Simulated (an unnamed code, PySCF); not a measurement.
# Timings for C4H9BS2: r²SCAN, PBE0 and more

C4H9BS2 (SMILES B1CSCCCS1) has 16 atoms, and is taken here as neutral and with spin multiplicity 1. An NMR calculation at the PBE0/pcSseg-1 level (178 basis functions) finished in PySCF.

Neighbour distances include: C–S 1.82 to 1.85 Å, B–S 1.76 Å, C–C 1.52 Å, B–C 1.58 Å. Single points, run with the unnamed code. Each one ran with 4 threads of an Arm Neoverse V2.

| Method | Basis | Energy (hartree) | Wall time | Notes |
| --- | --- | --- | --- | --- |
| r²SCAN-D4 | def2-SVP (151 functions) | −978.55464 | 2.4 s | no search from other starts |
| HF | STO-3G (52 functions) | −965.65536 | 0.22 s |  |

No cost ratio is given, since the runs differ in settings.

Another geometry was used too. Neighbour distances include: C–S 1.82 to 1.85 Å, B–S 1.76 Å, C–C 1.52 to 1.53 Å, B–C 1.58 Å. NMR calculation, computed with PySCF 2.14.0 (with in-house routines). Settings: pcSseg-1 (178 functions); density fitting; PBE0. Result: mean C shielding 150.5 ppm, mean H shielding 28.66 ppm, HOMO–LUMO gap 5.40 eV.

The r²SCAN-D4/def2-SVP run was launched with `dft run input.yaml --threads 4 --pin off --max-ram 7830MiB --events-out events.jsonl --progress --plain --runs-dir runs`.

Each time is the wall time of a single run on a host shared with other jobs, which makes it rough. The times of the unnamed code are those of a development build of December 2026. Unless noted, its times include a search for a lower state from other starts. The results hold for the settings shown, and need not be converged.
